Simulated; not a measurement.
# C2H8FNSi at 8 levels of theory: results, times and hardware

C2H8FNSi (SMILES C[SiH2]C(N)F) has 13 atoms, and is taken here as neutral and with spin multiplicity 1. A run at the CCSD(T)/def2-TZVPP level (278 basis functions) took 3.3 min, on 4 threads of an Arm Neoverse V2. Every run below took under five minutes.

Neighbour distances include: Si–C 1.87 to 1.91 Å, C–F 1.43 Å, C–N 1.41 Å, Si–H 1.49 Å. Single points, computed with an electronic-structure code. Hardware for each run: 4 threads of an Arm Neoverse V2.

| Method | Basis | Energy (hartree) | Correlation energy (hartree) | HOMO–LUMO gap (eV) | Dipole (D) | Wall time | Notes |
| --- | --- | --- | --- | --- | --- | --- | --- |
| PBE-D4 | def2-TZVPP (278 functions) | −524.81005 | – | 6.14 | 1.44 | 2.6 s | also forces |
| r²SCAN-D4 | def2-TZVPP (278 functions) | −525.08143 | – | 7.05 | 1.45 | 4.8 s | also forces |
| B3LYP-D4 | def2-TZVPP (278 functions) | −525.27286 | – | 7.91 | 1.41 | 4.7 s | also forces |
| PBE0-D4 | def2-TZVPP (278 functions) | −524.85512 | – | 8.45 | – | 3.0 s |  |
| ωB97X-V | def2-TZVPP (278 functions) | −525.11098 | – | 12.80 | – | 7.5 s |  |
| B2PLYP | def2-TZVPP (278 functions) | −524.93208 | – | – | – | 5.5 s | 9 frozen orbitals |
| MP2 | def2-QZVPP (538 functions) | −524.35750 | −1.01168 | – | – | 24 s | 9 frozen orbitals |
| CCSD(T) | def2-TZVPP (278 functions) | −524.34883 | −1.02279 | – | – | 3.3 min | 9 frozen orbitals |

On like hardware and at like settings, r²SCAN-D4/def2-TZVPP took about 1.8 times as long as PBE-D4/def2-TZVPP, and B3LYP-D4/def2-TZVPP about 1.8 times. No ratio to PBE-D4/def2-TZVPP is drawn for the other higher levels, since the runs differ in settings.

The CCSD(T)/def2-TZVPP run was launched with `dft run in.yaml --threads 4 --pin off --events-out ev --progress --plain --max-ram 10444MiB`.

Times are wall-clock times, each measured once on a host shared with other jobs, which makes it rough. The times of the program are those of a development build of December 2026. Unless noted, its times include a search for a lower state from other starts. Results belong to these settings; their convergence is not shown here.
